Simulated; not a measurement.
# What PBE and RPA@PBE cost for Ta2N2

Ta2N2 has 4 atoms, and is taken here as neutral and with spin multiplicity 5, which need not be its ground state. A run at the RPA@PBE/def2-TZVP level (142 basis functions) needed 4.5 s, on 4 threads of an Arm Neoverse V2, building on an earlier run.

Neighbour distances: Ta–Ta 2.79 Å, Ta–N 1.89 Å. Single points, run with an electronic-structure code. Settings: def2-TZVP (142 functions); unrestricted; no search from other starts; core potential; started from an earlier run. Hardware for each run: 4 threads of an Arm Neoverse V2.

| Method | Energy (hartree) | Correlation energy (hartree) | Wall time | Notes |
| --- | --- | --- | --- | --- |
| PBE-D4 | −223.49475 | – | 3.6 s |  |
| revPBE-D4 | −223.65724 | – | 3.6 s |  |
| r²SCAN-D4 | −223.54310 | – | 17 s |  |
| B3LYP-D4 | −223.55971 | – | 8.0 s |  |
| HSE06-D4 | −223.37310 | – | 8.0 s |  |
| PBE0-D4 | −223.37765 | – | 8.0 s |  |
| RPA@PBE | −223.08554 | −1.51814 | 4.5 s | 2 frozen orbitals |

No ratio to PBE-D4 is drawn for the higher levels, because of a start from an earlier run.

The RPA@PBE run was launched with `dft run in.yaml --threads 4 --pin off --events-out ev --progress --plain --max-ram 3916MiB`.

Times are wall-clock times, each measured once on a shared host, where other jobs can slow it. The times of the program are those of a development build of December 2026. Results belong to these settings; their convergence is not shown here.
